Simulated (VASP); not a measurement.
# The cost of calculations on ScCu3

The system is a crystal of composition ScCu3. A run at the r²SCAN level (4 atoms, 12×12×12 k mesh) took 7.2 min in VASP, with 1 MPI rank on an Intel Xeon. Every run below took under ten minutes.

Cell: 4 atoms, space group Fm-3m, edges of 4.290 Å, angles of 60°, 13.96 Å³ per atom. Single points, run with VASP 6.6.1. Settings: no spin polarisation.

| Method | Basis | k mesh | Gap (eV) | Pressure (GPa) | Wall time | Hardware |
| --- | --- | --- | --- | --- | --- | --- |
| PBE | PAW (Cu, Sc_sv), 520 eV | 8×8×8 | none | 4.3 | 68 s | 1 MPI rank, Intel Xeon Platinum 8488C (Sapphire Rapids) |
| r²SCAN | PAW (Cu, Sc_sv), 660 eV | 12×12×12 | none | 0.3 | 7.2 min | 1 MPI rank, Intel Xeon |

No cost ratio is given, since the runs differ in hardware and settings. The time of r²SCAN includes a first step with PBE, which took 2.1 min.

Each step of the r²SCAN run was launched with `mpirun -np 1 vasp_std > vasp.out`.

Times are wall-clock times, each measured once on a shared host, where other jobs can slow it. The results hold for the settings shown, and need not be converged.
